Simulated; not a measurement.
# How long does CCSD(T) take for Sr2O2?

Sr2O2 has 4 atoms, and is taken here with a charge of +1 and with spin multiplicity 4, which need not be its ground state. A run at the CCSD(T)/def2-TZVPP level (142 basis functions) needed 2.5 min, on 4 threads of an Arm Neoverse V2, building on an earlier run. Every run below took under five minutes.

Neighbour distances: Sr–Sr 4.16 Å, Sr–O 2.31 to 2.33 Å. Single points, computed with an electronic-structure code. Settings: unrestricted; core potential; started from an earlier run. Each one ran with 4 threads of an Arm Neoverse V2.

| Method | Basis | Energy (hartree) | Correlation energy (hartree) | Wall time | Notes |
| --- | --- | --- | --- | --- | --- |
| BLYP-D4 | def2-TZVP (128 functions) | −211.67406 | – | 2.3 s | no search from other starts |
| PBE-D4 | def2-TZVP (128 functions) | −211.58682 | – | 1.9 s | no search from other starts |
| r²SCAN-D4 | def2-TZVP (128 functions) | −211.68791 | – | 10 s | no search from other starts |
| HF | def2-TZVP (128 functions) | −210.35297 | – | 2.0 s | no search from other starts |
| CAM-B3LYP-D4 | def2-TZVP (128 functions) | −211.60878 | – | 6.0 s | no search from other starts |
| PBE0-D4 | def2-TZVP (128 functions) | −211.54544 | – | 12 s |  |
| r²SCANh-D4 | def2-TZVP (128 functions) | −211.65471 | – | 11 s | no search from other starts |
| MP2 | def2-TZVP (128 functions) | −211.05002 | −0.69704 | 2.4 s | 2 frozen orbitals; no search from other starts |
| RPA@PBE | def2-TZVP (128 functions) | −211.46027 | −1.22748 | 3.2 s | 2 frozen orbitals; no search from other starts |
| CCSD(T) | def2-TZVPP (142 functions) | −211.22107 | −0.86578 | 2.5 min | 2 frozen orbitals; no search from other starts |

No ratio to PBE-D4/def2-TZVP is drawn for the higher levels, because of different settings or a start from an earlier run. The T1 diagnostic reaches 0.080, so coupled cluster is less dependable here than usual.

The CCSD(T)/def2-TZVPP run was launched with `dft run in.yaml --threads 4 --pin off --events-out ev --progress --plain --max-ram 3916MiB`.

Each time is the wall time of a single run on a host shared with other jobs, which makes it rough. The program was a development build of December 2026, and later builds may differ in speed. Unless noted, its times include a search for a lower state from other starts. The results hold for the settings shown, and need not be converged.
